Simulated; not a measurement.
# How long does PBE0 take for C5H5F2NbO?

C5H5F2NbO has 14 atoms, and is taken here with a charge of +1 and with spin multiplicity 2. A run at the PBE0-D4/def2-TZVP level (318 basis functions) needed 14 s, on one NVIDIA H100 GPU and 2 threads of an AMD EPYC 7R13 (Zen 3).

Neighbour distances include: Nb–F 1.88 Å, Nb–O 1.70 Å, Nb–C 2.42 to 2.56 Å, C–C 1.41 to 1.42 Å. Single points, computed with an electronic-structure code. Settings: def2-TZVP (318 functions); unrestricted; no search from other starts; core potential. Each one ran with one NVIDIA H100 GPU and 2 threads of an AMD EPYC 7R13 (Zen 3).
- PBE-D4 (started from an earlier run): 8.5 s; energy −525.04002 hartree
- B97M-V (started from an earlier run): 7.5 s; energy −525.43722 hartree
- PBE0-D4: 14 s; energy −524.99332 hartree

No ratio to PBE-D4 is drawn for B97M-V or PBE0-D4, because of different settings or a start from an earlier run.

The PBE0-D4 run was launched with `dft run in.yaml --threads 2 --pin off --events-out ev --progress --plain --max-ram 32768MiB --backend cuda --devices 0, --max-vram 18GiB`.

Times are wall-clock times, each measured once on a host shared with other jobs, which makes it rough. Other jobs may have used the GPU too. The times of the program are those of a development build of December 2026. The results hold for the settings shown, and need not be converged.
